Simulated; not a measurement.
# C3H6OS2 at 3 levels of theory: results, times and hardware

C3H6OS2 (SMILES CSC(=S)CO) has 12 atoms, and is taken here as neutral and with spin multiplicity 1. A run at the CCSD(T)/def2-SVP level (122 basis functions) needed 22 s, on 2 threads of an Arm Neoverse V2.

Neighbour distances include: C–S 1.65 to 1.81 Å, C–O 1.41 Å, C–C 1.53 Å, O–H 0.98 Å. Single points, computed with an electronic-structure code. Each one ran with 2 threads of an Arm Neoverse V2.

| Method | Basis | Energy (hartree) | Correlation energy (hartree) | Wall time | Notes |
| --- | --- | --- | --- | --- | --- |
| MP2 | def2-TZVPP (292 functions) | −988.18921 | −1.09894 | 12 s | 14 frozen orbitals |
| CCSD(T) | def2-SVP (122 functions) | −987.54483 | −0.95585 | 22 s | 14 frozen orbitals |

No ratio is drawn from the two times, since the runs differ in settings.

Another geometry was used too. Neighbour distances include: C–S 1.63 to 1.81 Å, C–O 1.40 Å, C–C 1.50 Å, O–H 0.96 Å. Single point, run with an electronic-structure code. Settings: def2-SVP (122 functions); no search from other starts. r²SCAN-D4 took 2.8 s on 2 threads of an Arm Neoverse V2. Result: energy −988.96864 hartree.

The CCSD(T)/def2-SVP run was launched with `dft run input.yaml --threads 2 --pin off --max-ram 4350MiB --events-out events.jsonl --progress --plain --runs-dir runs`.

Times are wall-clock times, each measured once on a host shared with other jobs, which makes it rough. The times of the program are those of a development build of December 2026. Unless noted, its times include a search for a lower state from other starts. Results belong to these settings; their convergence is not shown here.
